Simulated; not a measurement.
# KYbS2 at 2 levels of theory: results, times and hardware

The system is a crystal of composition KYbS2. A run at the r²SCAN+U level (4 atoms, 6×6×6 k mesh) finished in 37 s, on 4 threads of an Intel Xeon Platinum 8259CL (Cascade Lake). Every run below took under a minute.

Cell: 4 atoms, space group R-3m, edges of 7.573 Å, angles of 30.4°, 24.70 Å³ per atom. Single points with forces, stress and populations, run with an electronic-structure code.
- PBE+U (plane waves to 420 eV with PAW; 8×8×8 mesh; U = 7 eV on Yb; no spin polarisation): 5.7 s on 4 threads of an Arm Neoverse V1; no gap, pressure 3.7 GPa, largest force 0.342 eV/Å
- r²SCAN+U (plane waves to 500 eV with PAW; 6×6×6 mesh; U = 1 eV on Yb; spin-polarised): 37 s on 4 threads of an Intel Xeon Platinum 8259CL (Cascade Lake); no gap, pressure 1.0 GPa, largest force 0.006 eV/Å, net moment 1.00 μB

No cost ratio is given, since the runs differ in hardware and settings.

The r²SCAN+U run was launched with `dft run input.yaml --threads 4 --pin off --max-ram 6144MiB --backend cpu --events-out ev --progress --plain --runs-dir out`.

Each time is the wall time of a single run on a shared host, where other jobs can slow it. The program was a development build of December 2026, and later builds may differ in speed. Results belong to these settings; their convergence is not shown here.
